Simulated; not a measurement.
C5H5NO2S: results and run times by method

C5H5NO2S (SMILES Nc1cc(=O)occ1S) has 14 atoms, and is taken here as neutral and with spin multiplicity 1. A run at the CCSD(T)/def2-SVP level (155 basis functions) took 55 s, on 4 threads of an Arm Neoverse V1. Every run below took under a minute.

Neighbour distances include: C–S 1.79 Å, C–O 1.20 to 1.44 Å, C–N 1.36 Å, C–C 1.36 to 1.46 Å. Single points, computed with an electronic-structure code. Each run used 4 threads of an Arm Neoverse V1.

Method   Basis                       Energy (hartree)  Correlation energy (hartree)  Wall time  Notes
MP2      def2-TZVPP (360 functions)  −795.73163        −1.61629                      13 s       13 frozen orbitals
CCSD(T)  def2-SVP (155 functions)    −794.91223        −1.39428                      55 s       13 frozen orbitals

No cost ratio is given, since the runs differ in settings.

Another geometry was used too. Neighbour distances include: C–S 1.77 Å, C–O 1.21 to 1.40 Å, C–N 1.35 Å, C–C 1.35 to 1.44 Å. Single point, computed with an electronic-structure code. Settings: def2-SVP (155 functions); no search from other starts. r²SCAN-D4 took 2.4 s on 4 threads of an Arm Neoverse V1. Result: energy −796.27289 hartree.

The CCSD(T)/def2-SVP run was launched with:
    dft run input.yaml --threads 4 --pin off --max-ram 7830MiB --events-out events.jsonl --progress --plain --runs-dir runs

Each time is the wall time of a single run on a host shared with other jobs, which makes it rough. The program was a development build of December 2026, and later builds may differ in speed. Unless noted, its times include a search for a lower state from other starts. Results belong to these settings; their convergence is not shown here.
